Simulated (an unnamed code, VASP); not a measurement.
# Cu: results and run times by method

The system is a periodic cell of composition Cu. A relaxation of cell and atoms at the HSE06 level (1 atom, 7×6×7 k mesh) took 2.2 min in the unnamed code, on one NVIDIA H100 GPU and 2 threads of an AMD EPYC 7R13 (Zen 3).

Starting cell: 1 atom, edges of 2.565, 2.598 and 2.506 Å, angles of 60°, 60.3° and 59.7°, 11.81 Å³ per atom. Relaxations of cell and atoms, run with the unnamed code. Settings: no spin polarisation.

| Method | Basis | k mesh | Relaxed volume (Å³/atom) | Gap (eV) | Wall time | Hardware | Notes |
| --- | --- | --- | --- | --- | --- | --- | --- |
| PBE | PAW, 420 eV | 13×12×13 | 11.95 | none | 47 s | 2 threads, Intel Xeon Platinum 8375C (Ice Lake) | also fields on a grid |
| r²SCAN | PAW, 500 eV | 13×12×13 | 11.44 | none | 1.9 min | 2 threads, Intel Xeon Platinum 8375C (Ice Lake) |  |
| HSE06 | PAW, 420 eV | 7×6×7 | 12.00 | none | 2.2 min | 1 × NVIDIA H100 + 2 threads, AMD EPYC 7R13 (Zen 3) |  |
| PBE0 | PAW, 420 eV | 7×6×7 | 11.98 | none | 2.7 min | 1 × NVIDIA H100 + 2 threads, AMD EPYC 7R13 (Zen 3) |  |
| PBEsol0 | PAW, 420 eV | 7×6×7 | 11.48 | none | 1.7 min | 1 × NVIDIA H100 + 2 threads, AMD EPYC 7R13 (Zen 3) |  |

No ratio to PBE is drawn for the higher levels, since the runs differ in hardware or settings.

Another cell: 1 atom, space group Fm-3m, edges of 2.556 Å, angles of 60°, 11.81 Å³ per atom. Single points, run with VASP 6.6.1. Settings: plane waves to 520 eV with PAW (Cu); no spin polarisation.

| Method | k mesh | Gap (eV) | Pressure (GPa) | Hardware |
| --- | --- | --- | --- | --- |
| PBE | 22×22×22 | none | 2.3 | 1 MPI rank, Intel Xeon 6975P-C (Granite Rapids) |
| r²SCAN | 22×22×22 | none | −4.4 | 1 MPI rank, Intel Xeon 6975P-C (Granite Rapids) |
| HF | 7×7×7 | none | 23.1 | 1 MPI rank, AMD EPYC 7R13 (Zen 3) |
| PBE0 | 8×8×8 | none | 2.4 | 1 MPI rank, Intel Xeon Platinum 8559C (Emerald Rapids) |

Each step of the PBE0 (VASP) run was launched with `mpirun -np 1 vasp_std > vasp.out`.

Each time is the wall time of a single run on a host shared with other jobs, which makes it rough. Other jobs may have used the GPU too. The times of the unnamed code are those of a development build of December 2026. The 7×6×7 mesh is coarse, and a denser one would cost more. The results hold for the settings shown, and need not be converged.
